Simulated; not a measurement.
# Timings for C3H4Al: r²SCAN, CCSD(T) and more

C3H4Al (SMILES C#[C][Al+][CH3]) has 8 atoms, and is taken here with a charge of +1 and with spin multiplicity 1. A run at the CCSD(T)/def2-TZVP level (154 basis functions) finished in 22 s, on 2 threads of an Intel Xeon at 2.5 GHz (Skylake/Cascade Lake).

Neighbour distances: Al–C 1.84 to 1.91 Å, C–C 1.23 Å, C–H 1.09 to 1.11 Å. Single points, run with an electronic-structure code. Hardware for each run: 2 threads of an Intel Xeon at 2.5 GHz (Skylake/Cascade Lake).

| Method | Basis | Energy (hartree) | Correlation energy (hartree) | HOMO–LUMO gap (eV) | Wall time | Notes |
| --- | --- | --- | --- | --- | --- | --- |
| PBE0 | def2-TZVPD (190 functions) | −358.60483 | – | 6.53 | 7.8 s | also forces |
| CCSD(T) | def2-TZVP (154 functions) | −358.16479 | −0.56949 | – | 22 s | 8 frozen orbitals |

No ratio is drawn from the two times, since the runs differ in settings.

Another geometry was used too. Neighbour distances: Al–C 1.90 to 1.96 Å, C–C 1.22 Å, C–H 1.06 to 1.10 Å. Single point, run with an electronic-structure code. Settings: def2-SVP (80 functions); no search from other starts. r²SCAN-D4 took 2.2 s on 2 threads of an Intel Xeon at 2.5 GHz (Skylake/Cascade Lake). Result: energy −358.54949 hartree.

The CCSD(T)/def2-TZVP run was launched with `dft run input.yaml --threads 2 --pin off --max-ram 4350MiB --events-out events.jsonl --progress --plain --runs-dir runs`.

Times are wall-clock times, each measured once on a shared host, where other jobs can slow it. The program was a development build of December 2026, and later builds may differ in speed. Unless noted, its times include a search for a lower state from other starts. Results belong to these settings; their convergence is not shown here.
